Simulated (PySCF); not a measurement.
CBr2: results and run times by method

CBr2 (SMILES Br[C]=[Br+]) has 3 atoms, and is taken here with a charge of +1 and with spin multiplicity 2. A run at the ωB97X-D3(BJ)/cc-pVDZ level (68 basis functions) finished in 4.3 s in PySCF, on 1 thread of an Arm Neoverse V1.

Neighbour distances: C–Br 1.74 Å. Single points, computed with PySCF 2.14.0 (with in-house routines). Settings: unrestricted; density fitting. Hardware for each run: 1 thread of an Arm Neoverse V1.

Method        Basis                      Energy (hartree)  Wall time
BLYP-D3(BJ)   def2-TZVP (127 functions)  −5186.06170       9.8 s
ωB97X-D3(BJ)  cc-pVDZ (68 functions)     −5185.76049       4.3 s

No cost ratio is given, since the runs differ in settings.

Each time is the wall time of a single run on a shared host, where other jobs can slow it. Results belong to these settings; their convergence is not shown here.
